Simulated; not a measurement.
# Timings for C9H21AlO: PBE and PBE0

C9H21AlO has 32 atoms, and is taken here with a charge of +1 and with spin multiplicity 2. A run at the PBE0-D4/def2-TZVP level (473 basis functions) took 72 s, on 4 threads of an Arm Neoverse V2.

Neighbour distances include: Al–O 1.99 Å, Al–C 2.00 to 2.01 Å, C–O 1.24 Å, C–C 1.50 to 1.54 Å. Single points, computed with an electronic-structure code. Settings: def2-TZVP (473 functions); unrestricted; no search from other starts. Each one ran with 4 threads of an Arm Neoverse V2.
- PBE-D4 (started from an earlier run): 26 s; energy −672.47443 hartree
- PBE0-D4: 72 s; energy −672.54563 hartree

No ratio is drawn from the two times, since the runs differ in settings.

The PBE0-D4 run was launched with `dft run in.yaml --threads 4 --pin off --events-out ev --progress --plain --max-ram 6963MiB`.

Times are wall-clock times, each measured once on a shared host, where other jobs can slow it. The program was a development build of December 2026, and later builds may differ in speed. The results hold for the settings shown, and need not be converged.
